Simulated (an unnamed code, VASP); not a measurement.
# Timings for Sn2C3: r²SCAN

The system is a crystal of composition Sn2C3. A run at the r²SCAN level (10 atoms, 6×4×8 k mesh) needed 2.0 min in the unnamed code, on 1 thread of an Intel Xeon at 2.5 GHz (Skylake/Cascade Lake).

Starting cell: 10 atoms, space group Pnnm, edges of 5.417, 9.154 and 3.656 Å, angles of 90°, 18.13 Å³ per atom. Relaxation of cell and atoms, computed with VASP 6.6.1. Settings: plane waves to 600 eV with PAW (C, Sn_d); a 6×4×8 k mesh; no spin polarisation; PBE. Result: relaxed volume 17.97 Å³/atom, no gap.

Another cell: 10 atoms, space group Pnnm, edges of 5.429, 9.164 and 3.618 Å, angles of 90°, 18.00 Å³ per atom. Single point with forces and stress, run with the unnamed code. Settings: plane waves to 500 eV with PAW; a 6×4×8 k mesh; no spin polarisation. r²SCAN took 2.0 min on 1 thread of an Intel Xeon at 2.5 GHz (Skylake/Cascade Lake). Result: no gap, pressure −2.3 GPa, largest force 0.169 eV/Å.

The r²SCAN run was launched with `dft run input.yaml --threads 1 --pin off --max-ram 2560MiB --backend cpu --events-out ev --progress --plain --runs-dir out`.

Times are wall-clock times, each measured once on a shared host, where other jobs can slow it. The unnamed code was a development build of December 2026, and later builds may differ in speed. Results belong to these settings; their convergence is not shown here.
